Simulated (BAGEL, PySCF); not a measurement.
# How long does CCSD(T) take for BNH3S?

BNH3S has 6 atoms, and is taken here with a charge of −1 and with spin multiplicity 1. A run at the CCSD(T)/aug-cc-pVDZ level (100 basis functions) took 44 s in PySCF, on 1 thread of an Arm Neoverse V1. Every run below took under a minute.

Neighbour distances: B–S 1.78 Å, B–N 1.38 Å, S–H 1.36 Å, N–H 1.01 Å. Single point, run with PySCF 2.14.0. Settings: aug-cc-pVDZ (100 functions). CCSD(T) (7 frozen orbitals) took 44 s on 1 thread of an Arm Neoverse V1. Result: energy −478.88367 hartree, correlation energy −0.48608 hartree.

The geometry is the same as above. Single point, computed with BAGEL 1.2.2. Settings: def2-SVPD (91 functions); density fitting with AutoAux. HF took 1.7 s on 1 thread of an Arm Neoverse V1. Result: energy −478.20177 hartree, HOMO–LUMO gap 5.96 eV.

The CCSD(T)/aug-cc-pVDZ run was launched with `OMP_NUM_THREADS=1 python input.py`.

Each time is the wall time of a single run on a host shared with other jobs, which makes it rough. The results hold for the settings shown, and need not be converged.
